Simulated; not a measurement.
# How long does r²SCAN take for CH3Cl2In?

CH3Cl2In (SMILES [Cl][InH-]1[CH2][Cl+]1) has 7 atoms, and is taken here as neutral and with spin multiplicity 1. A run at the r²SCAN-D4/def2-SVP level (91 basis functions) took 6.0 s, on 1 thread of an AMD EPYC (Zen 3). Every run below took under ten seconds.

Neighbour distances include: In–Cl 2.29 to 2.79 Å, In–C 2.21 Å, C–Cl 1.79 Å, In–H 1.71 Å. Single points, run with an electronic-structure code. Each one ran with 1 thread of an AMD EPYC (Zen 3).
- r²SCAN-D4 (def2-SVP, 91 functions; no search from other starts; core potential): 6.0 s; energy −1150.13379 hartree, HOMO–LUMO gap 4.56 eV
- HF (STO-3G, 53 functions): 1.8 s; energy −6631.27888 hartree

No cost ratio is given, since the runs differ in settings.

The r²SCAN-D4/def2-SVP run was launched with `dft run input.yaml --threads 1 --pin off --max-ram 2610MiB --events-out events.jsonl --progress --plain --runs-dir runs`.

Times are wall-clock times, each measured once on a shared host, where other jobs can slow it. The program was a development build of December 2026, and later builds may differ in speed. Unless noted, its times include a search for a lower state from other starts. The results hold for the settings shown, and need not be converged.
